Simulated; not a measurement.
# How long does CCSD(T) take for C3H3ClN2S?

C3H3ClN2S (SMILES Nc1sncc1Cl) has 10 atoms, and is taken here as neutral and with spin multiplicity 1. A run at the CCSD(T)/def2-SVP level (121 basis functions) finished in 27 s, on 2 threads of an Arm Neoverse V1.

Neighbour distances include: C–Cl 1.73 Å, N–S 1.68 Å, C–S 1.74 Å, C–N 1.32 to 1.36 Å. Single points, run with an electronic-structure code. Hardware for each run: 2 threads of an Arm Neoverse V1.

| Method | Basis | Energy (hartree) | Correlation energy (hartree) | Wall time | Notes |
| --- | --- | --- | --- | --- | --- |
| MP2 | def2-TZVPP (281 functions) | −1082.59906 | −1.24153 | 16 s | 15 frozen orbitals |
| CCSD(T) | def2-SVP (121 functions) | −1081.85722 | −1.06292 | 27 s | 15 frozen orbitals |

No cost ratio is given, since the runs differ in settings.

Another geometry was used too. Neighbour distances include: C–Cl 1.73 Å, N–S 1.64 Å, C–S 1.73 Å, C–N 1.30 to 1.36 Å. Single point, run with an electronic-structure code. Settings: def2-SVP (121 functions); no search from other starts. r²SCAN-D4 took 2.8 s on 2 threads of an Arm Neoverse V1. Result: energy −1083.38823 hartree.

The CCSD(T)/def2-SVP run was launched with `dft run input.yaml --threads 2 --pin off --max-ram 4350MiB --events-out events.jsonl --progress --plain --runs-dir runs`.

Times are wall-clock times, each measured once on a shared host, where other jobs can slow it. The times of the program are those of a development build of December 2026. Unless noted, its times include a search for a lower state from other starts. The results hold for the settings shown, and need not be converged.
